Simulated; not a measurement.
# Timings for KSrI3: PBE, HSE06 and more

The system is a crystal of composition KSrI3. A run at the HSE06 level (5 atoms, 2×2×2 k mesh) needed 73 s, on 4 threads of an Intel Xeon at 2.5 GHz (Skylake/Cascade Lake). Every run below took under five minutes.

Cell: 5 atoms, space group Pm-3m, edges of 6.407 Å, angles of 90°, 52.60 Å³ per atom. Single points with forces, stress and bands on a path, computed with an electronic-structure code. Settings: no spin polarisation. Hardware for each run: 4 threads of an Intel Xeon at 2.5 GHz (Skylake/Cascade Lake).
- PBE (plane waves to 420 eV with PAW; 4×4×4 mesh): 5.2 s; gap 3.18 eV, pressure 0.2 GPa
- r²SCAN (plane waves to 500 eV with PAW; 4×4×4 mesh; also fields on a grid): 12 s; gap 3.83 eV, pressure 0.0 GPa
- HSE06 (plane waves to 420 eV with PAW; 2×2×2 mesh): 73 s; gap 4.11 eV, pressure 0.2 GPa

No ratio to PBE is drawn for r²SCAN or HSE06, since the runs differ in settings.

The HSE06 run was launched with `dft run input.yaml --threads 4 --pin off --max-ram 4608MiB --backend cpu --events-out ev --progress --plain --runs-dir out`.

Times are wall-clock times, each measured once on a host shared with other jobs, which makes it rough. The times of the program are those of a development build of December 2026. Gaps are read on the k mesh, which can miss the band edges. The results hold for the settings shown, and need not be converged.
